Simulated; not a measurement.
The cost of calculations on SnGeH2F2

SnGeH2F2 has 6 atoms, and is taken here as neutral and with spin multiplicity 3, which need not be its ground state. A run at the PBE0/def2-TZVPD level (208 basis functions) took 30 s, on 1 thread of an AMD EPYC 9R45 (Zen 5). Every run below took under a minute.

Neighbour distances: Sn–Ge 2.73 Å, Sn–F 1.97 to 2.27 Å, Ge–F 1.94 Å, Ge–H 1.56 Å. Single point, computed with an electronic-structure code. Settings: def2-TZVPD (208 functions); unrestricted; core potential. PBE0 took 30 s on 1 thread of an AMD EPYC 9R45 (Zen 5). Result: energy −2491.80802 hartree.

Another geometry was used too. Neighbour distances: Sn–Ge 2.79 Å, Sn–F 2.06 to 2.29 Å, Ge–F 2.18 Å, Ge–H 1.56 to 1.58 Å. Single point, computed with an electronic-structure code. Settings: def2-SVP (96 functions); unrestricted; no search from other starts; core potential. r²SCAN-D4 took 2.6 s on 1 thread of an AMD EPYC 9R45 (Zen 5). Result: energy −2491.71150 hartree.

The PBE0/def2-TZVPD run was launched with:
    dft run input.yaml --threads 1 --pin off --max-ram 2610MiB --events-out events.jsonl --progress --plain --runs-dir runs

Each time is the wall time of a single run on a host shared with other jobs, which makes it rough. The program was a development build of December 2026, and later builds may differ in speed. Unless noted, its times include a search for a lower state from other starts. Results belong to these settings; their convergence is not shown here.
